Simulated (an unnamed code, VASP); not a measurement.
# The cost of calculations on BaY2NiO5

The system is a crystal of composition BaY2NiO5. A run at the HSE06 level (9 atoms, 3×3×3 k mesh) took 44 min in VASP, with 4 MPI ranks on an AMD EPYC 7R13 (Zen 3).

Starting cell: 9 atoms, space group Immm, edges of 6.686 Å, angles of 147°, 128.5° and 62.6°, 14.02 Å³ per atom. Relaxation of cell and atoms, run with the unnamed code. Further output: DOS, populations and fields on a grid. Settings: plane waves to 420 eV with PAW; a 6×6×6 k mesh; spin-polarised; symmetry off; started from an earlier run; PBEsol+U (U = 5.29 eV on Ni). Result: relaxed volume 13.44 Å³/atom, gap 1.83 eV, net moment 2.00 μB.

Another cell: 9 atoms, space group Immm, edges of 5.710, 3.728 and 6.567 Å, angles of 73.5°, 64.2° and 90°, 13.27 Å³ per atom. Single point with forces, stress and fields on a grid, computed with VASP 6.6.1. Settings: plane waves to 520 eV with PAW (Ba_sv, Ni, O, Y_sv); a 3×3×3 k mesh; no spin polarisation. HSE06 (PRECFOCK = Fast) took 44 min with 4 MPI ranks on an AMD EPYC 7R13 (Zen 3). Result: gap 1.18 eV, pressure 2.4 GPa, largest force 0.424 eV/Å.

The time of HSE06 includes a first step with PBE, which took 51 s.

Each step of the HSE06 run was launched with `mpirun -np 4 vasp_std > vasp.out`.

Times are wall-clock times, each measured once on a host shared with other jobs, which makes it rough. The unnamed code was a development build of December 2026. Gaps are read on the k mesh, which can miss the band edges. The results hold for the settings shown, and need not be converged.
